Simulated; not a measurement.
# How long does PBE0 take for CH2AgBrGe?

CH2AgBrGe (SMILES [Br][Ge+]1[CH2][Ag-]1) has 6 atoms, and is taken here as neutral and with spin multiplicity 3, which need not be its ground state. A run at the PBE0/def2-TZVPD level (206 basis functions) finished in 42 s, on 2 threads of an Arm Neoverse V1. Every run below took under a minute.

Neighbour distances include: Ag–Ge 2.82 Å, Ge–Br 2.41 Å, Ag–C 2.16 Å, Ge–C 1.93 Å. Single point, computed with an electronic-structure code. Settings: def2-TZVPD (206 functions); unrestricted; core potential. PBE0 took 42 s on 2 threads of an Arm Neoverse V1. Result: energy −4836.80098 hartree.

Another geometry was used too. Neighbour distances include: Ag–Ge 3.17 Å, Ge–Br 2.37 Å, Ag–C 2.16 Å, Ge–C 1.98 Å. Single point, computed with an electronic-structure code. Settings: def2-SVP (119 functions); unrestricted; no search from other starts; core potential. r²SCAN-D4 took 8.4 s on 2 threads of an Arm Neoverse V1. Result: energy −4836.78856 hartree.

The PBE0/def2-TZVPD run was launched with `dft run input.yaml --threads 2 --pin off --max-ram 4350MiB --events-out events.jsonl --progress --plain --runs-dir runs`.

Times are wall-clock times, each measured once on a host shared with other jobs, which makes it rough. The program was a development build of December 2026, and later builds may differ in speed. Unless noted, its times include a search for a lower state from other starts. The results hold for the settings shown, and need not be converged.
